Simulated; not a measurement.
# Timings for C6H6BN: r²SCAN, CCSD(T) and more

C6H6BN (SMILES C#CC1=CC=CB1N) has 14 atoms, and is taken here as neutral and with spin multiplicity 1. A run at the CCSD(T)/def2-SVP level (142 basis functions) took 42 s, on 2 threads of an Intel Xeon Platinum 8259CL (Cascade Lake). Every run below took under a minute.

Neighbour distances include: C–C 1.22 to 1.49 Å, B–N 1.39 Å, B–C 1.58 to 1.61 Å, N–H 1.01 to 1.02 Å. Single points, run with an electronic-structure code. Hardware for each run: 2 threads of an Intel Xeon Platinum 8259CL (Cascade Lake).

| Method | Basis | Energy (hartree) | Correlation energy (hartree) | Wall time | Notes |
| --- | --- | --- | --- | --- | --- |
| MP2 | def2-TZVPP (332 functions) | −311.12608 | −1.22422 | 20 s | 8 frozen orbitals |
| CCSD(T) | def2-SVP (142 functions) | −310.66586 | −1.10697 | 42 s | 8 frozen orbitals |

No cost ratio is given, since the runs differ in settings.

Another geometry was used too. Neighbour distances include: C–C 1.20 to 1.46 Å, B–N 1.37 Å, B–C 1.57 to 1.60 Å, N–H 1.01 Å. Single point, run with an electronic-structure code. Settings: def2-SVP (142 functions); no search from other starts. r²SCAN-D4 took 3.0 s on 2 threads of an Intel Xeon Platinum 8259CL (Cascade Lake). Result: energy −311.38034 hartree, HOMO–LUMO gap 2.27 eV.

The CCSD(T)/def2-SVP run was launched with `dft run input.yaml --threads 2 --pin off --max-ram 5220MiB --events-out events.jsonl --progress --plain --runs-dir runs`.

Times are wall-clock times, each measured once on a shared host, where other jobs can slow it. The times of the program are those of a development build of December 2026. Unless noted, its times include a search for a lower state from other starts. The results hold for the settings shown, and need not be converged.
